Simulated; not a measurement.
# How long does HSE06 take for NaZn32S32?

The system is a supercell of composition NaZn32S32 with a charge of +1 per cell. A run at the HSE06 level (65 atoms, 1×1×1 shifted k mesh) needed 21 s, on one NVIDIA GB200 GPU and 8 threads of an Arm Neoverse V2. Every run below took under a minute.

Cell: 65 atoms, edges of 10.713 Å, angles of 90°, 18.91 Å³ per atom. Single point with forces, populations and analysis of states, computed with an electronic-structure code. Settings: plane waves to 420 eV with PAW; a 1×1×1 shifted k mesh; no spin polarisation; symmetry off. HSE06 took 21 s on one NVIDIA GB200 GPU and 8 threads of an Arm Neoverse V2. Result: gap 4.40 eV, largest force 0.162 eV/Å.

Starting cell: 65 atoms, edges of 10.713 Å, angles of 90°, 18.91 Å³ per atom. Its atoms' positions may differ from those above. Relaxation of the atoms, computed with an electronic-structure code. Further output: populations. Settings: plane waves to 420 eV with PAW; a 1×1×1 shifted k mesh; no spin polarisation; symmetry off. PBEsol took 3.5 s on one NVIDIA GB200 GPU and 8 threads of an Arm Neoverse V2. Result: gap 3.04 eV.

The HSE06 run was launched with `dft run in.yaml --threads 8 --pin off --max-ram 118750MiB --runs-dir r --events-out ev --progress --plain --backend cuda --devices 0, --max-vram 170GiB`.

Times are wall-clock times, each measured once on a shared host, where other jobs can slow it. Other jobs may have used the GPU too. The program was a development build of December 2026, and later builds may differ in speed. Gaps lie between the cell's highest filled and lowest empty level on the k mesh. The results hold for the settings shown, and need not be converged.
